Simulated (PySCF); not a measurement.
# C4H10NO: results and run times by method

C4H10NO (SMILES CC(O)=[N+](C)C) has 16 atoms, and is taken here with a charge of +1 and with spin multiplicity 1. A run at the PBE0-D3(BJ)/def2-TZVP level (246 basis functions) took 15 s in PySCF, on 1 thread of an Arm Neoverse V2. Every run below took under a minute.

Neighbour distances include: C–O 1.30 Å, C–N 1.30 to 1.46 Å, C–C 1.49 Å, O–H 0.97 Å. Single points, computed with PySCF 2.14.0 (with in-house routines). Settings: def2-TZVP (246 functions); density fitting. Each one ran with 1 thread of an Arm Neoverse V2.
- PBE-D3(BJ): 30 s; energy −287.94692 hartree, HOMO–LUMO gap 5.24 eV
- TPSS-D3(BJ): 53 s; energy −288.36003 hartree, HOMO–LUMO gap 5.46 eV
- HF: 5.0 s; energy −286.50554 hartree, HOMO–LUMO gap 15.00 eV
- BHandHLYP: 16 s; energy −288.12550 hartree, HOMO–LUMO gap 10.04 eV
- PBE0-D3(BJ): 15 s; energy −287.97196 hartree, HOMO–LUMO gap 7.60 eV

With matching settings and hardware, PBE0-D3(BJ) took about 0.50 times as long as PBE-D3(BJ). A ratio under one can come from fewer iterations or a quieter host. No ratio to PBE-D3(BJ) is drawn for TPSS-D3(BJ), since the runs differ in settings.

Times are wall-clock times, each measured once on a host shared with other jobs, which makes it rough. Results belong to these settings; their convergence is not shown here.
